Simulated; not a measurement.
# NaGe: results and run times by method

NaGe has 2 atoms, and is taken here as neutral and with spin multiplicity 4, which need not be its ground state. A run at the full CI/aug-cc-pVDZ level (63 basis functions) finished in 2.8 min, on 1 thread of an Intel Xeon Platinum 8488C (Sapphire Rapids). Every run below took under five minutes.

Neighbour distances: Na–Ge 2.82 Å. Single points, run with an electronic-structure code. Each one ran with 1 thread of an Intel Xeon Platinum 8488C (Sapphire Rapids).

| Method | Basis | Energy (hartree) | Correlation energy (hartree) | Dipole (D) | Wall time | Notes |
| --- | --- | --- | --- | --- | --- | --- |
| BLYP | aug-cc-pVDZ (63 functions) | −2239.27224 | – | – | 4.3 s | unrestricted |
| PBE | aug-cc-pVDZ (63 functions) | −2238.78345 | – | – | 2.1 s | unrestricted |
| r²SCAN | aug-cc-pVDZ (63 functions) | −2239.17409 | – | 7.48 | 4.0 s | unrestricted; also forces |
| HF | aug-cc-pVDZ (63 functions) | −2237.17812 | – | – | 1.1 s | unrestricted |
| B3LYP | aug-cc-pVDZ (63 functions) | −2239.27107 | – | – | 3.2 s | unrestricted |
| CAM-B3LYP | aug-cc-pVDZ (63 functions) | −2239.31840 | – | – | 3.3 s | unrestricted |
| ωB97M-V | aug-cc-pVDZ (63 functions) | −2239.08377 | – | 7.73 | 13 s | unrestricted; also forces |
| B2PLYP | aug-cc-pVDZ (63 functions) | −2238.67875 | – | – | 3.6 s | 19 frozen orbitals; unrestricted |
| RPA@PBE | aug-cc-pVDZ (63 functions) | −2237.28422 | −0.12298 | – | 4.3 s | 19 frozen orbitals; unrestricted |
| FIC-NEVPT4(SD)(3,6) | 6-31G* (54 functions) | −2236.98044 | – | – | 1.8 s | frozen core; restricted open-shell; no search from other starts |
| BCCD | aug-cc-pVDZ (63 functions) | −2237.24910 | −0.07099 | – | 3.2 s | 19 frozen orbitals; unrestricted |
| CCSD(T) | aug-cc-pVDZ (63 functions) | −2237.25109 | −0.07297 | – | 5.5 s | 19 frozen orbitals; unrestricted; also forces |
| CCSDT | def2-mTZVP (50 functions) | −2237.26740 | −0.06853 | – | 4.9 s | 19 frozen orbitals; restricted open-shell |
| CCSDT(Q) | aug-cc-pVDZ (63 functions) | −2237.25174 | −0.07363 | – | 12 s | 19 frozen orbitals; unrestricted |
| full CI | aug-cc-pVDZ (63 functions) | −2237.25133 | – | – | 2.8 min | 19 frozen orbitals; restricted open-shell |

No ratio to PBE/aug-cc-pVDZ is drawn for the higher levels, because of different settings or searches for a lower state. CCSDT(Q)/aug-cc-pVDZ lies 0.65 millihartree below CCSD(T)/aug-cc-pVDZ.

Another geometry was used too. Neighbour distances: Na–Ge 3.21 Å. Single points, computed with an electronic-structure code. Hardware for each run: 1 thread of an Arm Neoverse V1.

| Method | Basis | Energy (hartree) | Correlation energy (hartree) | Wall time | Notes |
| --- | --- | --- | --- | --- | --- |
| PBE | aug-cc-pVTZ (109 functions) | −2238.85138 | – | 11 s | unrestricted |
| MP2 | 6-31G* (54 functions) | −2236.95721 | −0.05349 | 2.3 s | 19 frozen orbitals; restricted open-shell; also forces |

No ratio is drawn from the two times, since the runs differ in settings.

The full CI/aug-cc-pVDZ run was launched with `dft run in.yaml --threads 1 --pin off --events-out ev --progress --plain --max-ram 2393MiB`.

Times are wall-clock times, each measured once on a shared host, where other jobs can slow it. The program was a development build of December 2026, and later builds may differ in speed. Unless noted, its times include a search for a lower state from other starts. The results hold for the settings shown, and need not be converged.
